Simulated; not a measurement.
# The cost of calculations on Ge2O4

Ge2O4 has 6 atoms, and is taken here with a charge of +1 and with spin multiplicity 2. A run at the CCSD(T)/def2-SVP level (120 basis functions) needed 86 s, on 4 threads of an Arm Neoverse V2, building on an earlier run.

Neighbour distances: Ge–Ge 2.63 Å, Ge–O 1.64 to 1.83 Å. Single points, run with an electronic-structure code. Settings: unrestricted; no search from other starts. Each run used 4 threads of an Arm Neoverse V2.

| Method | Basis | Energy (hartree) | Correlation energy (hartree) | Wall time | Notes |
| --- | --- | --- | --- | --- | --- |
| PBE-D4 | def2-TZVP (220 functions) | −4453.76843 | – | 5.5 s | started from an earlier run |
| HF | def2-TZVP (220 functions) | −4449.94202 | – | 18 s | started from an earlier run |
| PBE0-D4 | def2-TZVP (220 functions) | −4453.81148 | – | 25 s |  |
| CCSD(T) | def2-SVP (120 functions) | −4450.17659 | −1.17278 | 86 s | 22 frozen orbitals; started from an earlier run |

No ratio to PBE-D4/def2-TZVP is drawn for PBE0-D4/def2-TZVP or CCSD(T)/def2-SVP, since the runs differ in settings.

The CCSD(T)/def2-SVP run was launched with `dft run in.yaml --threads 4 --pin off --events-out ev --progress --plain --max-ram 4787MiB`.

Each time is the wall time of a single run on a shared host, where other jobs can slow it. The times of the program are those of a development build of December 2026. Results belong to these settings; their convergence is not shown here.
